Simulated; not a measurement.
# C2H2BGa at 3 levels of theory: results, times and hardware

C2H2BGa (SMILES [Ga][C]1=CB1) has 6 atoms, and is taken here as neutral and with spin multiplicity 1. A run at the CCSD(T)/def2-TZVP level (153 basis functions) took 11 s, on 2 threads of an Arm Neoverse V2. Every run below took under a minute.

Neighbour distances include: Ga–C 2.05 Å, C–C 1.37 Å, B–C 1.46 to 1.51 Å, C–H 1.09 Å. Single points, run with an electronic-structure code. Each run used 2 threads of an Arm Neoverse V2.
- PBE0 (def2-TZVPD, 183 functions; also forces): 4.8 s; energy −2026.68942 hartree, HOMO–LUMO gap 3.86 eV, dipole 1.16 D
- CCSD(T) (def2-TZVP, 153 functions; 12 frozen orbitals): 11 s; energy −2025.43387 hartree, correlation energy −0.63266 hartree

No cost ratio is given, since the runs differ in settings.

Another geometry was used too. Neighbour distances include: Ga–C 2.11 Å, C–C 1.39 Å, B–C 1.46 to 1.53 Å, C–H 1.08 Å. Single point, run with an electronic-structure code. Settings: def2-SVP (84 functions); no search from other starts. r²SCAN-D4 took 1.4 s on 2 threads of an Arm Neoverse V2. Result: energy −2026.63838 hartree.

The CCSD(T)/def2-TZVP run was launched with `dft run input.yaml --threads 2 --pin off --max-ram 4350MiB --events-out events.jsonl --progress --plain --runs-dir runs`.

Times are wall-clock times, each measured once on a shared host, where other jobs can slow it. The times of the program are those of a development build of December 2026. Unless noted, its times include a search for a lower state from other starts. The results hold for the settings shown, and need not be converged.
